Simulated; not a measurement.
# The cost of calculations on SiPH3

SiPH3 has 5 atoms, and is taken here with a charge of +1 and with spin multiplicity 2. A run at the CCSDT(Q)/cc-pVTZ level (110 basis functions) needed 55 s, on one NVIDIA H100 GPU and 2 threads of an AMD EPYC 7R13 (Zen 3).

Neighbour distances: Si–P 2.25 Å, Si–H 1.49 Å. Single points, computed with an electronic-structure code. Settings: cc-pVTZ (110 functions).

| Method | Energy (hartree) | Correlation energy (hartree) | Wall time | Hardware | Notes |
| --- | --- | --- | --- | --- | --- |
| PBE | −631.94001 | – | 20 s | 1 × NVIDIA H100 + 2 threads, AMD EPYC 7R13 (Zen 3) | unrestricted |
| r²SCAN | −632.19518 | – | 29 s | 1 × NVIDIA H100 + 2 threads, AMD EPYC 7R13 (Zen 3) | unrestricted |
| HF | −631.08187 | – | 17 s | 1 thread, AMD EPYC 7R13 (Zen 3) | unrestricted |
| B3LYP | −632.29732 | – | 8.5 s | 1 × NVIDIA H100 + 2 threads, AMD EPYC 7R13 (Zen 3) | unrestricted |
| PBE0 | −631.99623 | – | 16 s | 1 × NVIDIA H100 + 2 threads, AMD EPYC 7R13 (Zen 3) | unrestricted |
| ωB97M-V | −632.20038 | – | 29 s | 1 × NVIDIA H100 + 2 threads, AMD EPYC 7R13 (Zen 3) | unrestricted |
| B2PLYP | −632.00452 | – | 20 s | 1 × NVIDIA H100 + 2 threads, AMD EPYC 7R13 (Zen 3) | 10 frozen orbitals; unrestricted |
| RPA@PBE | −631.50719 | −0.47444 | 31 s | 1 × NVIDIA H100 + 2 threads, AMD EPYC 7R13 (Zen 3) | 10 frozen orbitals; unrestricted |
| CCSD(T) | −631.34355 | −0.27323 | 21 s | 1 × NVIDIA H100 + 2 threads, AMD EPYC 7R13 (Zen 3) | 10 frozen orbitals; restricted open-shell |
| CCSDT(Q) | −631.34592 | −0.27560 | 55 s | 1 × NVIDIA H100 + 2 threads, AMD EPYC 7R13 (Zen 3) | 10 frozen orbitals; restricted open-shell |

No ratio to PBE is drawn for the higher levels, because of different settings or searches for a lower state. ⟨S²⟩ of the unrestricted determinant reaches 1.30, against 0.75 for a pure spin state. CCSDT(Q) lies 2.37 millihartree below CCSD(T).

The CCSDT(Q) run was launched with `dft run in.yaml --threads 2 --pin off --events-out ev --progress --plain --max-ram 24576MiB --backend cuda --devices 0, --max-vram 18GiB`.

Times are wall-clock times, each measured once on a host shared with other jobs, which makes it rough. Other jobs may have used the GPU too. The program was a development build of December 2026, and later builds may differ in speed. Unless noted, its times include a search for a lower state from other starts. The results hold for the settings shown, and need not be converged.
